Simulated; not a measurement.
# C3H8N2Si3: results and run times by method

C3H8N2Si3 (SMILES C#C[SiH](C#N)N([SiH3])[SiH3]) has 16 atoms, and is taken here as neutral and with spin multiplicity 1. A run at the CCSD(T)/def2-SVP level (164 basis functions) took 43 s, on 4 threads of an Arm Neoverse V2.

Neighbour distances include: Si–N 1.73 to 1.77 Å, Si–C 1.83 to 1.87 Å, C–N 1.16 Å, C–C 1.22 Å. Single points, computed with an electronic-structure code. Each one ran with 4 threads of an Arm Neoverse V2.

| Method | Basis | Energy (hartree) | Correlation energy (hartree) | Wall time | Notes |
| --- | --- | --- | --- | --- | --- |
| MP2 | def2-TZVPP (393 functions) | −1095.31950 | −1.20804 | 16 s | 20 frozen orbitals |
| CCSD(T) | def2-SVP (164 functions) | −1094.62552 | −1.09249 | 43 s | 20 frozen orbitals |

No cost ratio is given, since the runs differ in settings.

Another geometry was used too. Neighbour distances include: Si–N 1.74 to 1.75 Å, Si–C 1.85 to 1.88 Å, C–N 1.15 Å, C–C 1.20 Å. Single point, computed with an electronic-structure code. Settings: def2-SVP (164 functions); no search from other starts. r²SCAN-D4 took 2.6 s on 4 threads of an Arm Neoverse V2. Result: energy −1096.43902 hartree.

The CCSD(T)/def2-SVP run was launched with `dft run input.yaml --threads 4 --pin off --max-ram 7830MiB --events-out events.jsonl --progress --plain --runs-dir runs`.

Times are wall-clock times, each measured once on a host shared with other jobs, which makes it rough. The program was a development build of December 2026, and later builds may differ in speed. Unless noted, its times include a search for a lower state from other starts. Results belong to these settings; their convergence is not shown here.
